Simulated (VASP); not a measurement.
# What PBE and r²SCAN cost for GdCl3

The system is a crystal of composition GdCl3. A run at the r²SCAN level (4 atoms, 10×10×10 k mesh) needed 79 min in VASP, with 1 MPI rank on an AMD EPYC (Zen 5).

Cell: 4 atoms, space group Fm-3m, edges of 4.939 Å, angles of 60°, 21.30 Å³ per atom. Single points with populations, computed with VASP 6.6.1. Settings: a 10×10×10 k mesh; spin-polarised. Hardware for each run: 1 MPI rank on an AMD EPYC (Zen 5).
- PBE (plane waves to 600 eV with PAW (Cl, Gd); also fields on a grid): 15 min; gap 0.76 eV, pressure −0.1 GPa, net moment 7.00 μB
- r²SCAN (plane waves to 800 eV with PAW (Cl, Gd)): 79 min; gap 1.55 eV, pressure −1.2 GPa, net moment 7.00 μB

No cost ratio is given, since the runs differ in settings. The time of r²SCAN includes a first step with PBE, which took 58 min.

Each step of the r²SCAN run was launched with `mpirun -np 1 vasp_std > vasp.out`.

Each time is the wall time of a single run on a host shared with other jobs, which makes it rough. Gaps are read on the k mesh, which can miss the band edges. The results hold for the settings shown, and need not be converged.
